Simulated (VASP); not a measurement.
Timings for BeCr: PBE and r²SCAN

The system is a crystal of composition BeCr. A run at the r²SCAN level (2 atoms, 6×6×6 k mesh) needed 48 s in VASP, with 1 MPI rank on an Intel Xeon. Every run below took under a minute.

Cell: 2 atoms, space group F-43m, edges of 3.695 Å, angles of 60°, 17.83 Å³ per atom. Single points with populations, computed with VASP 6.6.1. Settings: a 6×6×6 k mesh; spin-polarised.

Method  Basis                    Gap (eV)  Pressure (GPa)  Net moment (μB)  Wall time  Hardware                                                 Notes
PBE     PAW (Be, Cr_pv), 600 eV  none      −11.8           0.06             23 s       1 MPI rank, Intel Xeon Platinum 8481C (Sapphire Rapids)  also fields on a grid
r²SCAN  PAW (Be, Cr_pv), 660 eV  none      3.8             4.17             48 s       1 MPI rank, Intel Xeon

No cost ratio is given, since the runs differ in hardware and settings. The time of r²SCAN includes a first step with PBE, which took 13 s.

Each step of the r²SCAN run was launched with:
    mpirun -np 1 vasp_std > vasp.out

Each time is the wall time of a single run on a host shared with other jobs, which makes it rough. Results belong to these settings; their convergence is not shown here.
